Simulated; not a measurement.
# CH7BFNSi at 8 levels of theory: results, times and hardware

CH7BFNSi (SMILES C[SiH](N)BF) has 12 atoms, and is taken here as neutral and with spin multiplicity 1. A run at the CCSD(T)/def2-TZVPP level (264 basis functions) needed 2.8 min, on 4 threads of an Arm Neoverse V1.

Neighbour distances include: Si–N 1.72 Å, Si–C 1.88 Å, B–Si 2.04 Å, B–F 1.33 Å. Single points, run with an electronic-structure code. Hardware for each run: 4 threads of an Arm Neoverse V1.

| Method | Basis | Energy (hartree) | Correlation energy (hartree) | HOMO–LUMO gap (eV) | Dipole (D) | Wall time | Notes |
| --- | --- | --- | --- | --- | --- | --- | --- |
| PBE-D4 | def2-TZVPP (264 functions) | −511.01715 | – | 3.34 | 1.92 | 2.4 s | also forces |
| r²SCAN-D4 | def2-TZVPP (264 functions) | −511.28791 | – | 3.94 | 1.99 | 4.5 s | also forces |
| PBE0-D4 | def2-TZVPP (264 functions) | −511.06575 | – | 5.70 | – | 2.9 s |  |
| ωB97M-V | def2-TZVPP (264 functions) | −511.31920 | – | 9.96 | 1.99 | 12 s | also forces |
| ωB97X-V | def2-TZVPP (264 functions) | −511.31666 | – | 10.33 | – | 8.0 s |  |
| B2PLYP | def2-TZVPP (264 functions) | −511.14681 | – | – | – | 5.5 s | 9 frozen orbitals |
| MP2 | def2-QZVPP (508 functions) | −510.57733 | −0.92718 | – | – | 23 s | 9 frozen orbitals |
| CCSD(T) | def2-TZVPP (264 functions) | −510.56892 | −0.93837 | – | – | 2.8 min | 9 frozen orbitals |

At the same numerical settings on the same kind of machine, r²SCAN-D4/def2-TZVPP took about 1.9 times as long as PBE-D4/def2-TZVPP, and ωB97M-V/def2-TZVPP about 5.0 times. No ratio to PBE-D4/def2-TZVPP is drawn for the other higher levels, since the runs differ in settings.

The CCSD(T)/def2-TZVPP run was launched with `dft run in.yaml --threads 4 --pin off --events-out ev --progress --plain --max-ram 10444MiB`.

Times are wall-clock times, each measured once on a shared host, where other jobs can slow it. The times of the program are those of a development build of December 2026. Unless noted, its times include a search for a lower state from other starts. Results belong to these settings; their convergence is not shown here.
